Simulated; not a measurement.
# The cost of calculations on C6H5FS

C6H5FS (SMILES C=Cc1cscc1F) has 13 atoms, and is taken here as neutral and with spin multiplicity 1. A run at the r²SCAN-D4/def2-SVP level (141 basis functions) took 1.9 s, on 4 threads of an Arm Neoverse V1. Every run below took under ten seconds.

Neighbour distances: C–S 1.71 to 1.72 Å, C–F 1.34 Å, C–C 1.33 to 1.45 Å, C–H 1.07 to 1.08 Å. Single points, run with an electronic-structure code. Each run used 4 threads of an Arm Neoverse V1.
- r²SCAN-D4 (def2-SVP, 141 functions; no search from other starts): 1.9 s; energy −729.06606 hartree
- HF (STO-3G, 49 functions): 0.20 s; energy −718.48998 hartree

No ratio is drawn from the two times, since the runs differ in settings.

The r²SCAN-D4/def2-SVP run was launched with `dft run input.yaml --threads 4 --pin off --max-ram 7830MiB --events-out events.jsonl --progress --plain --runs-dir runs`.

Times are wall-clock times, each measured once on a host shared with other jobs, which makes it rough. The times of the program are those of a development build of December 2026. Unless noted, its times include a search for a lower state from other starts. The results hold for the settings shown, and need not be converged.
